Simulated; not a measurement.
# Timings for C3H4Si: PBE, CCSD(T) and more

C3H4Si has 8 atoms, and is taken here as neutral and with spin multiplicity 1. A run at the CCSD(T)/def2-TZVPP level (191 basis functions) finished in 47 s, on 2 threads of an Arm Neoverse V1. Every run below took under a minute.

Neighbour distances: Si–C 1.70 to 1.72 Å, C–C 1.31 Å, C–H 1.08 to 1.09 Å. Single points, computed with an electronic-structure code. Settings: def2-TZVPP (191 functions). Each one ran with 2 threads of an Arm Neoverse V1.
- PBE-D4: 2.0 s; energy −405.81696 hartree
- r²SCAN-D4: 4.1 s; energy −406.01421 hartree
- B3LYP-D4: 2.3 s; energy −406.14693 hartree
- PBE0-D4: 2.7 s; energy −405.84215 hartree, HOMO–LUMO gap 4.01 eV
- ωB97M-V: 8.0 s; energy −406.02973 hartree
- CCSD(T) (8 frozen orbitals): 47 s; energy −405.40193 hartree, correlation energy −0.66464 hartree

With matching settings and hardware, r²SCAN-D4 took about 2.1 times as long as PBE-D4, ωB97M-V about 4.1 times and CCSD(T) about 24 times.

The CCSD(T) run was launched with `dft run in.yaml --threads 2 --pin off --events-out ev --progress --plain --max-ram 4352MiB`.

Each time is the wall time of a single run on a shared host, where other jobs can slow it. The program was a development build of December 2026, and later builds may differ in speed. Unless noted, its times include a search for a lower state from other starts. Results belong to these settings; their convergence is not shown here.
